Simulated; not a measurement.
# K15NaCl16: results and run times by method

The system is a periodic cell of composition K15NaCl16. A run at the HSE06 level (64 atoms, 1×1×1 k mesh) took 19 s, on one NVIDIA GB200 GPU and 8 threads of an Arm Neoverse V2.

Cell: 64 atoms, space group Cmmm, edges of 12.419 Å, angles of 90°, 29.93 Å³ per atom. Single point with forces, populations and analysis of states, computed with an electronic-structure code. Settings: plane waves to 420 eV with PAW; a 1×1×1 k mesh; no spin polarisation. HSE06 took 19 s on one NVIDIA GB200 GPU and 8 threads of an Arm Neoverse V2. Result: gap 6.54 eV, largest force 0.026 eV/Å.

Starting cell: 64 atoms, edges of 12.410 Å, angles of 90°, 29.86 Å³ per atom. Relaxation of the atoms and part of the cell, computed with an electronic-structure code. Further output: populations. Settings: plane waves to 420 eV with PAW; a 1×1×1 shifted k mesh; no spin polarisation; symmetry off. PBEsol took 5.4 s on one NVIDIA GB200 GPU and 8 threads of an Arm Neoverse V2. Result: relaxed volume 29.93 Å³/atom, gap 5.50 eV.

The HSE06 run was launched with `dft run in.yaml --threads 8 --pin off --max-ram 118750MiB --runs-dir r --events-out ev --progress --plain --backend cuda --devices 0, --max-vram 170GiB`.

Each time is the wall time of a single run on a host shared with other jobs, which makes it rough. Other jobs may have used the GPU too. The times of the program are those of a development build of December 2026. Gaps are read on the k mesh, which can miss the band edges. Results belong to these settings; their convergence is not shown here.
